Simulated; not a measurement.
# The cost of calculations on ZnO

The system is a crystal of composition ZnO. A run at the r²SCAN level (6 atoms, 6×6×10 k mesh) finished in 33 s, on 1 thread of an Arm Neoverse V1, building on an earlier run.

Cell: 6 atoms, space group P3_221, edges of 5.157, 5.157 and 3.108 Å, angles of 90°, 90° and 120°, 11.93 Å³ per atom. Single points, run with an electronic-structure code. Settings: a 6×6×10 k mesh; no spin polarisation. Each run used 1 thread of an Arm Neoverse V1.
- PBE (plane waves to 420 eV with PAW; started from an earlier run; also analysis of states): 17 s; gap 0.72 eV
- PBEsol (plane waves to 420 eV with PAW; also forces, stress, bands on a path, DOS, Bader charges, populations and fields on a grid): 2.6 min; gap 0.63 eV, pressure −6.2 GPa, largest force 0.059 eV/Å
- r²SCAN (plane waves to 500 eV with PAW; started from an earlier run; also analysis of states): 33 s; gap 1.17 eV

No ratio to PBE is drawn for r²SCAN, since the runs differ in settings.

The r²SCAN run was launched with `dft run input.yaml --threads 1 --pin off --max-ram 2560MiB --backend cpu --events-out ev --progress --plain --runs-dir out`.

Each time is the wall time of a single run on a host shared with other jobs, which makes it rough. The program was a development build of December 2026, and later builds may differ in speed. Gaps are read on the k mesh, which can miss the band edges. The results hold for the settings shown, and need not be converged.
